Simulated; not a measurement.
# TaSi7O16 at 3 levels of theory: results, times and hardware

The system is a supercell of composition TaSi7O16. A run at the HSE06 level (24 atoms, 1×1×1 shifted k mesh) took 14 s, on 8 threads of an AMD EPYC 9R45 (Zen 5), building on an earlier run. Every run below took under a minute.

Cell: 24 atoms, edges of 8.726, 8.726 and 7.186 Å, angles of 65.7°, 65.7° and 48.6°, 15.27 Å³ per atom. Single points with forces, run with an electronic-structure code. Settings: a 1×1×1 shifted k mesh; spin-polarised; total moment held. Hardware for each run: 8 threads of an AMD EPYC 9R45 (Zen 5).

| Method | Basis | Gap (eV) | Largest force (eV/Å) | Net moment (μB) | Wall time | Notes |
| --- | --- | --- | --- | --- | --- | --- |
| PBE | PAW (an earlier set), 550 eV | 1.22 | 0.019 | 1.00 | 2.1 s |  |
| r²SCAN | PAW (an earlier set), 500 eV | 1.91 | 0.397 | 1.00 | 3.7 s |  |
| HSE06 | PAW (an earlier set), 420 eV | 2.70 | 0.544 | 1.00 | 14 s | started from an earlier run; also populations, field gradients and analysis of states |

No ratio to PBE is drawn for r²SCAN or HSE06, since the runs differ in settings.

The HSE06 run was launched with `dft run input.yaml --threads 8 --pin off --max-ram 18841MiB --backend cpu --events-out ev --progress --plain --runs-dir out`.

Each time is the wall time of a single run on a shared host, where other jobs can slow it. The times of the program are those of a development build of December 2026. With spin, its times can include a search for a lower state. Gaps lie between the cell's highest filled and lowest empty level on the k mesh. The 1×1×1 mesh is coarse, and a denser one would cost more. The results hold for the settings shown, and need not be converged.
